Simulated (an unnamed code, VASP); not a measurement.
# What r²SCAN cost for SrP

The system is a crystal of composition SrP. A relaxation of cell and atoms at the r²SCAN+rVV10 level (4 atoms, 6×6×6 k mesh) finished in 75 s in the unnamed code, on 2 threads of an Intel Xeon 6975P-C (Granite Rapids).

Starting cell: 4 atoms, space group C2/m, edges of 6.791, 6.791 and 4.491 Å, angles of 122.1°, 122.1° and 36.4°, 25.45 Å³ per atom. Relaxation of cell and atoms, run with the unnamed code. Settings: plane waves to 500 eV with PAW; a 6×6×6 k mesh; no spin polarisation. r²SCAN+rVV10 took 75 s on 2 threads of an Intel Xeon 6975P-C (Granite Rapids). Result: relaxed volume 26.19 Å³/atom, no gap.

The cell is the same as at the start above. Single point with forces and stress, run with VASP 6.6.1. Settings: plane waves to 500 eV with PAW (P, Sr_sv); a 6×6×4 k mesh; no spin polarisation; PBEsol with 1 MPI rank on an Intel Xeon. Result: no gap, pressure 0.2 GPa, largest force 0.034 eV/Å.

The r²SCAN+rVV10 run was launched with `dft run input.yaml --threads 2 --pin off --max-ram 2211MiB --backend cpu --events-out ev --progress --plain --runs-dir out`.

Times are wall-clock times, each measured once on a shared host, where other jobs can slow it. The times of the unnamed code are those of a development build of December 2026. The results hold for the settings shown, and need not be converged.
